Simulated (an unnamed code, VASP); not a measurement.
# OsSb2 at 2 levels of theory: results, times and hardware

The system is a crystal of composition OsSb2. A relaxation of cell and atoms at the r²SCAN+rVV10 level (6 atoms, 6×6×6 k mesh) needed 5.4 min in the unnamed code, on 2 threads of an Intel Xeon at 2.5 GHz (Skylake/Cascade Lake).

Starting cell: 6 atoms, space group R-3m, edges of 9.095 Å, angles of 27°, 22.83 Å³ per atom. Relaxation of cell and atoms, computed with the unnamed code. Settings: plane waves to 500 eV with PAW; a 6×6×6 k mesh; no spin polarisation. r²SCAN+rVV10 took 5.4 min on 2 threads of an Intel Xeon at 2.5 GHz (Skylake/Cascade Lake). Result: relaxed volume 22.98 Å³/atom, no gap.

Starting cell: 6 atoms, space group P1, edges of 4.534, 4.522 and 7.863 Å, angles of 90.7°, 106.7° and 120.4°, 21.78 Å³ per atom. Relaxation of cell and atoms, computed with VASP 6.6.1. Settings: plane waves to 600 eV with PAW (Os, Sb); a 6×6×6 k mesh; no spin polarisation. PBE result: relaxed volume 22.25 Å³/atom, no gap.

The r²SCAN+rVV10 run was launched with `dft run input.yaml --threads 2 --pin off --max-ram 2211MiB --backend cpu --events-out ev --progress --plain --runs-dir out`.

Each time is the wall time of a single run on a shared host, where other jobs can slow it. The times of the unnamed code are those of a development build of December 2026. The results hold for the settings shown, and need not be converged.
